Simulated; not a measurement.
# What PBE and PBE0 cost for Sn26H30

Sn26H30 has 56 atoms, and is taken here as neutral and with spin multiplicity 3, which need not be its ground state. A run at the PBE0-D4/def2-SVP level (826 basis functions) needed 67 s, on one NVIDIA H100 GPU and 11 threads of an AMD EPYC 7R13 (Zen 3).

Neighbour distances: Sn–Sn 2.82 to 2.83 Å, Sn–H 1.74 to 1.75 Å. Single points, computed with an electronic-structure code. Settings: def2-SVP (826 functions); unrestricted; no search from other starts; density fitting; core potential. Hardware for each run: one NVIDIA H100 GPU and 11 threads of an AMD EPYC 7R13 (Zen 3).
- PBE-D4 (started from an earlier run): 30 s; energy −5590.38985 hartree
- PBE0-D4: 67 s; energy −5590.67263 hartree

No cost ratio is given, since the runs differ in settings.

The PBE0-D4 run was launched with `dft run in.yaml --threads 11 --pin off --events-out ev --progress --plain --max-ram 174080MiB --backend cuda --devices 0, --max-vram 75GiB`.

Times are wall-clock times, each measured once on a shared host, where other jobs can slow it. The program was a development build of December 2026, and later builds may differ in speed. Results belong to these settings; their convergence is not shown here.
